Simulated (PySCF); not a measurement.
# What CAM-B3LYP and B3LYP cost for C4H4O

C4H4O (SMILES O=CC1C=C1) has 9 atoms, and is taken here as neutral and with spin multiplicity 1. An NMR calculation at the B3LYP/pcSseg-1 level (105 basis functions) finished in 4.4 s in PySCF, on 1 thread of an AMD EPYC 9R14 (Zen 4). Every run below took under ten seconds.

Neighbour distances: C–O 1.20 Å, C–C 1.29 to 1.52 Å, C–H 1.06 to 1.11 Å. NMR calculation, run with PySCF 2.14.0 (with in-house routines). Settings: pcSseg-1 (105 functions); density fitting; continuum solvent, chloroform. B3LYP took 4.4 s on 1 thread of an AMD EPYC 9R14 (Zen 4). Result: mean C shielding 62.4 ppm, mean H shielding 25.36 ppm, HOMO–LUMO gap 5.77 eV.

The geometry is the same as above. Single point, computed with PySCF 2.14.0 (with in-house routines). Settings: def2-TZVP (179 functions); density fitting; continuum solvent, chloroform. CAM-B3LYP took 5.1 s on 1 thread of an AMD EPYC 9R14 (Zen 4). Result: energy −229.92900 hartree, HOMO–LUMO gap 8.80 eV, dipole 4.66 D.

Each time is the wall time of a single run on a shared host, where other jobs can slow it. Results belong to these settings; their convergence is not shown here.
